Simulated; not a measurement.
# Li7Nb8CoO24 at 3 levels of theory: results, times and hardware

The system is a supercell of composition Li7Nb8CoO24. A run at the r²SCAN level (40 atoms, 1×1×1 shifted k mesh) needed 28 s, on 8 threads of an Arm Neoverse V1. Every run below took under a minute.

Cell: 40 atoms, edges of 5.550, 11.101 and 11.101 Å, angles of 55.7°, 10.90 Å³ per atom. Single points with forces, computed with an electronic-structure code. Settings: a 1×1×1 shifted k mesh; spin-polarised; total moment held. Each one ran with 8 threads of an Arm Neoverse V1.
- LDA (plane waves to 420 eV with PAW (an earlier set)): 12 s; gap 0.71 eV, net moment 2.00 μB
- PBE (plane waves to 550 eV with PAW (an earlier set)): 17 s; gap 0.85 eV, largest force 0.019 eV/Å, net moment 2.00 μB
- r²SCAN (plane waves to 500 eV with PAW (an earlier set)): 28 s; gap 1.02 eV, net moment 2.00 μB

No ratio to PBE is drawn for r²SCAN, since the runs differ in settings.

The r²SCAN run was launched with `dft run input.yaml --threads 8 --pin off --max-ram 19783MiB --backend cpu --events-out ev --progress --plain --runs-dir out`.

Each time is the wall time of a single run on a shared host, where other jobs can slow it. The times of the program are those of a development build of December 2026. With spin, its times can include a search for a lower state. Gaps lie between the cell's highest filled and lowest empty level on the k mesh. The 1×1×1 mesh is coarse, and a denser one would cost more. Some runs may not have reached the lowest state. Results belong to these settings; their convergence is not shown here.
